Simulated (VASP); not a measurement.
K2PtCl5 at 2 levels of theory: results, times and hardware

The system is a supercell of composition K2PtCl5. A run at the r²SCAN level (8 atoms, 3×3×3 k mesh) took 3.9 min in VASP, with 1 MPI rank on an Intel Xeon 6975P-C (Granite Rapids). Every run below took under five minutes.

Cell: 8 atoms, edges of 6.971, 7.006 and 7.023 Å, angles of 59.8°, 60.2° and 60°, 30.33 Å³ per atom. Single point with forces, stress and fields on a grid, computed with VASP 6.6.1. Settings: plane waves to 400 eV with PAW (Cl, K_sv, Pt); a 3×3×3 k mesh; no spin polarisation. PBE took 71 s with 1 MPI rank on an AMD EPYC (Zen 5). Result: no gap, pressure 0.1 GPa, largest force 1.945 eV/Å.

The forces show that the atoms are well away from equilibrium.

Another structure of this composition: 8 atoms, edges of 6.629, 6.495 and 6.879 Å, angles of 63.7°, 62.3° and 62.5°, 27.81 Å³ per atom. Single point with forces and stress, computed with VASP 6.6.1. Settings: plane waves to 440 eV with PAW (Cl, K_sv, Pt); a 3×3×3 k mesh; no spin polarisation. r²SCAN took 3.9 min with 1 MPI rank on an Intel Xeon 6975P-C (Granite Rapids). Result: no gap, pressure 4.1 GPa, largest force 3.978 eV/Å.

The forces show that the atoms are well away from equilibrium. The time of r²SCAN includes a first step with PBE, which took 68 s.

Each step of the r²SCAN run was launched with:
    mpirun -np 1 vasp_std > vasp.out

Times are wall-clock times, each measured once on a host shared with other jobs, which makes it rough. Results belong to these settings; their convergence is not shown here.
